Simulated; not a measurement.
# CH2F2Ga: results and run times by method

CH2F2Ga (SMILES F[CH][GaH][F]) has 6 atoms, and is taken here as neutral and with spin multiplicity 2. A run at the r²SCAN-D4/def2-SVP level (84 basis functions) finished in 9.6 s, on 1 thread of an AMD EPYC (Zen 3). Every run below took under a minute.

Neighbour distances include: Ga–F 1.74 Å, Ga–C 1.98 Å, C–F 1.34 Å, Ga–H 1.54 Å. Single points, computed with an electronic-structure code. Settings: unrestricted. Each one ran with 1 thread of an AMD EPYC (Zen 3).

| Method | Basis | Energy (hartree) | Wall time | Notes |
| --- | --- | --- | --- | --- |
| r²SCAN-D4 | def2-SVP (84 functions) | −2163.26741 | 9.6 s | no search from other starts |
| HF | STO-3G (35 functions) | −2135.54571 | 16 s |  |

No cost ratio is given, since the runs differ in settings. ⟨S²⟩ of the unrestricted determinant reaches 1.56, against 0.75 for a pure spin state.

The r²SCAN-D4/def2-SVP run was launched with `dft run input.yaml --threads 1 --pin off --max-ram 2610MiB --events-out events.jsonl --progress --plain --runs-dir runs`.

Times are wall-clock times, each measured once on a host shared with other jobs, which makes it rough. The program was a development build of December 2026, and later builds may differ in speed. Unless noted, its times include a search for a lower state from other starts. The results hold for the settings shown, and need not be converged.
